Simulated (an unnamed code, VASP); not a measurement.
What PBE and G₀W₀@PBE cost for BaAlGeH

The system is a crystal of composition BaAlGeH. A run at the G₀W₀@PBE level (4 atoms, 6×6×4 k mesh) finished in 11 min in the unnamed code, on 2 threads of an Arm Neoverse V1.

Cell: 4 atoms, space group P3m1, edges of 4.346, 4.346 and 5.260 Å, angles of 90°, 90° and 120°, 21.52 Å³ per atom. Single points, run with the unnamed code. Settings: no spin polarisation.

Method       Basis        k mesh   Gap (eV)  Pressure (GPa)  Largest force (eV/Å)  Wall time  Hardware                    Notes
PBE          PAW, 420 eV  12×12×6  0.81      0.6             0.134                 16 s       2 threads, Arm Neoverse V1  also forces, stress, bands on a path and fields on a grid
r²SCAN       PAW, 500 eV  6×6×4    1.05      0.0             0.001                 4.9 s      2 threads, Arm Neoverse V2  also forces and stress
HSE06        PAW, 420 eV  6×6×4    1.22      −0.2            0.064                 2.9 min    2 threads, Arm Neoverse V1  also forces, stress and bands on a path
PBE0         PAW, 420 eV  6×6×4    1.80      −0.3            0.070                 2.9 min    2 threads, Arm Neoverse V1  also forces, stress and bands on a path
G₀W₀@PBE     PAW, 420 eV  6×6×4    1.20      –               –                     11 min     2 threads, Arm Neoverse V1  256 empty bands; screening to 120 eV; contour deformation
G₀W₀@r²SCAN  PAW, 500 eV  6×6×4    1.31      –               –                     20 min     2 threads, Arm Neoverse V1  323 empty bands; screening to 140 eV; contour deformation

No ratio to PBE is drawn for the higher levels, since the runs differ in hardware or settings. The 1.20 eV of G₀W₀@PBE is a quasiparticle gap; its starting point has 0.82 eV.

Starting cell: 4 atoms, space group P3m1, edges of 4.345, 4.345 and 5.216 Å, angles of 90°, 90° and 120°, 21.32 Å³ per atom. Relaxations of cell and atoms, run with VASP 6.6.1. Settings: a 10×10×8 k mesh; no spin polarisation. Hardware for each run: 1 MPI rank on an AMD EPYC (Zen 5).

Method  Basis                             Relaxed volume (Å³/atom)  Gap (eV)
PBEsol  PAW (Al, Ba_sv, Ge_d, H), 500 eV  20.84                     0.71
r²SCAN  PAW (Al, Ba_sv, Ge_d, H), 550 eV  21.68                     1.03

The G₀W₀@PBE run was launched with:
    dft run input.yaml --threads 2 --pin off --max-ram 2211MiB --backend cpu --events-out ev --progress --plain --runs-dir out

Each time is the wall time of a single run on a shared host, where other jobs can slow it. The times of the unnamed code are those of a development build of December 2026. Gaps are read on the k mesh, which can miss the band edges. The results hold for the settings shown, and need not be converged.
